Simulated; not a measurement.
The cost of calculations on GaSi4

GaSi4 has 5 atoms, and is taken here as neutral and with spin multiplicity 2. A run at the CCSD(T)/def2-TZVP level (196 basis functions) finished in 6.9 min, on 4 threads of an Arm Neoverse V2, building on an earlier run. Every run below took under ten minutes.

Neighbour distances: Ga–Si 2.74 to 2.78 Å, Si–Si 2.28 to 2.63 Å. Single points, computed with an electronic-structure code. Settings: def2-TZVP (196 functions); unrestricted; no search from other starts; started from an earlier run. Hardware for each run: 4 threads of an Arm Neoverse V2.

Method     Energy (hartree)  Correlation energy (hartree)  Dipole (D)  Wall time  Notes
PBE-D4     −3081.95352       –                             1.94        3.7 s      also forces
r²SCAN-D4  −3082.67913       –                             –           11 s
B3LYP-D4   −3082.92530       –                             –           6.5 s
BHLYP-D4   −3082.75997       –                             –           7.0 s
PBE0-D4    −3082.07063       –                             –           8.0 s
CCSD(T)    −3079.59820       −0.70021                      –           6.9 min    29 frozen orbitals

No ratio to PBE-D4 is drawn for the higher levels, since the runs differ in settings. ⟨S²⟩ of the unrestricted determinant reaches 1.12, against 0.75 for a pure spin state. The T1 diagnostic reaches 0.046, so coupled cluster is less dependable here than usual.

The CCSD(T) run was launched with:
    dft run in.yaml --threads 4 --pin off --events-out ev --progress --plain --max-ram 4787MiB

Each time is the wall time of a single run on a host shared with other jobs, which makes it rough. The times of the program are those of a development build of December 2026. The results hold for the settings shown, and need not be converged.
